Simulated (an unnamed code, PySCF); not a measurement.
# GeSi2NH9: results and run times by method

GeSi2NH9 (SMILES N[SiH]([SiH3])[GeH3]) has 13 atoms, and is taken here as neutral and with spin multiplicity 1. A run at the CCSD(T)/def2-SVP level (127 basis functions) took 33 s in the unnamed code, on 2 threads of an Intel Xeon at 2.5 GHz (Skylake/Cascade Lake).

Neighbour distances include: Ge–Si 2.40 Å, Si–Si 2.35 Å, Si–N 1.74 Å, Ge–H 1.54 Å. Single points, run with the unnamed code. Each run used 2 threads of an Intel Xeon at 2.5 GHz (Skylake/Cascade Lake).
- MP2 (def2-TZVPP, 289 functions; 20 frozen orbitals): 25 s; energy −2713.72212 hartree, correlation energy −0.73601 hartree
- CCSD(T) (def2-SVP, 127 functions; 20 frozen orbitals): 33 s; energy −2713.13525 hartree, correlation energy −0.69103 hartree

No cost ratio is given, since the runs differ in settings.

Another geometry was used too. Neighbour distances include: Ge–Si 2.35 Å, Si–Si 2.33 Å, Si–N 1.73 Å, Ge–H 1.50 to 1.51 Å. TDDFT calculation with polarisability, computed with PySCF 2.14.0 (with in-house routines). Settings: def2-SVPD (178 functions); density fitting; PBE0 (6 singlets and 2 triplets). Result: lowest singlet excitation 5.31 eV, HOMO–LUMO gap 6.61 eV.

Another geometry was used too. Neighbour distances include: Ge–Si 2.37 Å, Si–Si 2.31 Å, Si–N 1.73 Å, Ge–H 1.50 to 1.51 Å. Single point, computed with the unnamed code. Settings: def2-SVP (127 functions); no search from other starts. r²SCAN-D4 took 5.1 s on 2 threads of an Intel Xeon at 2.5 GHz (Skylake/Cascade Lake). Result: energy −2715.58034 hartree, HOMO–LUMO gap 5.03 eV.

The CCSD(T)/def2-SVP run was launched with `dft run input.yaml --threads 2 --pin off --max-ram 5220MiB --events-out events.jsonl --progress --plain --runs-dir runs`.

Times are wall-clock times, each measured once on a host shared with other jobs, which makes it rough. The unnamed code was a development build of December 2026, and later builds may differ in speed. Unless noted, its times include a search for a lower state from other starts. The results hold for the settings shown, and need not be converged.
